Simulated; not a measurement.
# The cost of calculations on C2H7AlClN

C2H7AlClN (SMILES C[N](C)[AlH][Cl]) has 12 atoms, and is taken here as neutral and with spin multiplicity 1. A run at the CCSD(T)/def2-TZVPP level (275 basis functions) needed 2.5 min, on 4 threads of an Arm Neoverse V2.

Neighbour distances include: Al–Cl 2.10 Å, Al–N 1.76 Å, C–N 1.44 Å, Al–H 1.57 Å. Single points, computed with an electronic-structure code. Each one ran with 4 threads of an Arm Neoverse V2.

| Method | Basis | Energy (hartree) | Correlation energy (hartree) | HOMO–LUMO gap (eV) | Dipole (D) | Wall time | Notes |
| --- | --- | --- | --- | --- | --- | --- | --- |
| LDA | def2-TZVPP (275 functions) | −834.21477 | – | 4.03 | – | 1.2 s |  |
| revPBE-D4 | def2-TZVPP (275 functions) | −837.81312 | – | 4.16 | – | 1.9 s |  |
| B97M-V | def2-TZVPP (275 functions) | −837.78982 | – | 4.58 | – | 9.5 s |  |
| r²SCAN-D4 | def2-TZVPP (275 functions) | −837.83410 | – | 4.65 | 2.06 | 4.6 s | also forces |
| BHLYP-D4 | def2-TZVPP (275 functions) | −837.90210 | – | 8.04 | – | 3.0 s |  |
| HSE06-D4 | def2-TZVPP (275 functions) | −837.52533 | – | 5.33 | – | 3.2 s |  |
| PBE0-D4 | def2-TZVPP (275 functions) | −837.54764 | – | 6.10 | – | 2.8 s |  |
| PBE-QIDH | def2-TZVPP (275 functions) | −837.35340 | – | – | – | 5.5 s | 13 frozen orbitals |
| MP2 | def2-QZVPP (521 functions) | −836.76499 | −0.89291 | – | – | 21 s | 13 frozen orbitals |
| RPA@PBE | def2-TZVPP (275 functions) | −837.18382 | −1.39456 | – | – | 5.0 s | 13 frozen orbitals |
| CCSD(T) | def2-TZVPP (275 functions) | −836.76437 | −0.91883 | – | – | 2.5 min | 13 frozen orbitals |

On like hardware and at like settings, PBE-QIDH/def2-TZVPP took about 4.4 times as long as LDA/def2-TZVPP, RPA@PBE/def2-TZVPP about 4.0 times and CCSD(T)/def2-TZVPP about 120 times. No ratio to LDA/def2-TZVPP is drawn for r²SCAN-D4/def2-TZVPP or MP2/def2-QZVPP, since the runs differ in settings.

The CCSD(T)/def2-TZVPP run was launched with `dft run in.yaml --threads 4 --pin off --events-out ev --progress --plain --max-ram 10444MiB`.

Each time is the wall time of a single run on a host shared with other jobs, which makes it rough. The times of the program are those of a development build of December 2026. Unless noted, its times include a search for a lower state from other starts. The results hold for the settings shown, and need not be converged.
